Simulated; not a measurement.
# BSiNH5OCl: results and run times by method

BSiNH5OCl (SMILES NB(O)[SiH2]Cl) has 10 atoms, and is taken here as neutral and with spin multiplicity 3, which need not be its ground state. A run at the MP2/pcseg-2 level (228 basis functions) took 79 s, on 4 threads of an Arm Neoverse V1. Every run below took under five minutes.

Neighbour distances include: Si–Cl 2.08 Å, B–Si 2.03 Å, B–O 1.37 Å, B–N 1.39 Å. Single points, computed with an electronic-structure code. Settings: unrestricted. Each run used 4 threads of an Arm Neoverse V1.

| Method | Basis | Energy (hartree) | Correlation energy (hartree) | Dipole (D) | Wall time | Notes |
| --- | --- | --- | --- | --- | --- | --- |
| ωB97X-V | 6-31G (63 functions) | −907.11873 | – | 2.99 | 8.5 s | also forces |
| MP2 | pcseg-2 (228 functions) | −906.16136 | −0.79909 | – | 79 s | 13 frozen orbitals |

No cost ratio is given, since the runs differ in settings.

The MP2/pcseg-2 run was launched with `dft run in.yaml --threads 4 --pin off --events-out ev --progress --plain --max-ram 10444MiB`.

Times are wall-clock times, each measured once on a shared host, where other jobs can slow it. The times of the program are those of a development build of December 2026. Unless noted, its times include a search for a lower state from other starts. Results belong to these settings; their convergence is not shown here.
